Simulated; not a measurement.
# What PBEsol and r²SCAN cost for SnGe28Si3

The system is a periodic cell of composition SnGe28Si3. A run at the r²SCAN level (32 atoms, 3×3×3 k mesh) needed 98 s, on 12 threads of an AMD EPYC 7R43 (Zen 3). Every run below took under ten minutes.

Cell: 32 atoms, space group P1, edges of 9.800 Å, angles of 109.5°, 22.64 Å³ per atom. Single point with analysis of states, run with an electronic-structure code. Settings: plane waves to 500 eV with PAW; a 3×3×3 k mesh; no spin polarisation. r²SCAN took 98 s on 12 threads of an AMD EPYC 7R43 (Zen 3). Result: gap 0.62 eV.

Starting cell: 32 atoms, space group P1, edges of 9.800 Å, angles of 109.5°, 22.64 Å³ per atom. Its atoms' positions may differ from those above. Relaxation of the atoms, run with an electronic-structure code. Settings: plane waves to 420 eV with PAW; a 4×4×4 k mesh; no spin polarisation. PBEsol took 6.0 min on 12 threads of an AMD EPYC 7R43 (Zen 3). Result: gap 0.05 eV.

The r²SCAN run was launched with `dft run input.yaml --threads 12 --pin off --max-ram 24576MiB --backend cpu --events-out ev --progress --plain --runs-dir out`.

Each time is the wall time of a single run on a shared host, where other jobs can slow it. The program was a development build of December 2026, and later builds may differ in speed. Gaps are read on the k mesh, which can miss the band edges. The results hold for the settings shown, and need not be converged.
